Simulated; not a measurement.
# C4H8Cu: results and run times by method

C4H8Cu has 13 atoms, and is taken here with a charge of −1 and with spin multiplicity 3, which need not be its ground state. A run at the PBE0-D4/def2-TZVPD level (268 basis functions) finished in 92 s, on 4 threads of an Arm Neoverse V1. Every run below took under five minutes.

Neighbour distances: Cu–C 2.05 Å, C–C 1.41 Å, C–H 1.10 Å. Single points, run with an electronic-structure code. Settings: def2-TZVPD (268 functions); unrestricted; no search from other starts. Each run used 4 threads of an Arm Neoverse V1.
- PBE-D4 (started from an earlier run): 22 s; energy −1797.29108 hartree
- r²SCAN-D4 (started from an earlier run): 2.7 min; energy −1797.63109 hartree
- PBE0-D4: 92 s; energy −1797.29270 hartree

No ratio to PBE-D4 is drawn for r²SCAN-D4 or PBE0-D4, because of different settings or a start from an earlier run. The highest filled level lies above zero in at least one run, where the extra charge is then held only by the finite basis.

The PBE0-D4 run was launched with `dft run in.yaml --threads 4 --pin off --events-out ev --progress --plain --max-ram 8704MiB`.

Each time is the wall time of a single run on a host shared with other jobs, which makes it rough. The program was a development build of December 2026, and later builds may differ in speed. The results hold for the settings shown, and need not be converged.
